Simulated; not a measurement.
The cost of calculations on CaPdF4

The system is a crystal of composition CaPdF4. A relaxation of cell and atoms at the r²SCAN+rVV10 level (6 atoms, 6×6×6 k mesh) needed 64 s, on 2 threads of an Arm Neoverse V2.

Starting cell: 6 atoms, space group I-4m2, edges of 4.838 Å, angles of 108.9°, 108.9° and 110.6°, 14.53 Å³ per atom. Relaxation of cell and atoms, run with an electronic-structure code. Settings: plane waves to 500 eV with PAW; a 6×6×6 k mesh; no spin polarisation. r²SCAN+rVV10 took 64 s on 2 threads of an Arm Neoverse V2. Result: relaxed volume 14.20 Å³/atom, gap 2.14 eV.

Starting cell: 6 atoms, space group I-4, edges of 4.924 Å, angles of 122.7°, 122.7° and 85.4°, 13.46 Å³ per atom. Relaxation of cell and atoms, run with an electronic-structure code. Further output: fields on a grid. Settings: plane waves to 420 eV with PAW; a 6×6×6 k mesh; no spin polarisation. PBEsol took 2.0 min on 2 threads of an Arm Neoverse V2. Result: relaxed volume 14.53 Å³/atom, gap 1.82 eV.

The r²SCAN+rVV10 run was launched with:
    dft run input.yaml --threads 2 --pin off --max-ram 2211MiB --backend cpu --events-out ev --progress --plain --runs-dir out

Each time is the wall time of a single run on a shared host, where other jobs can slow it. The times of the program are those of a development build of December 2026. Gaps are read on the k mesh, which can miss the band edges. Results belong to these settings; their convergence is not shown here.
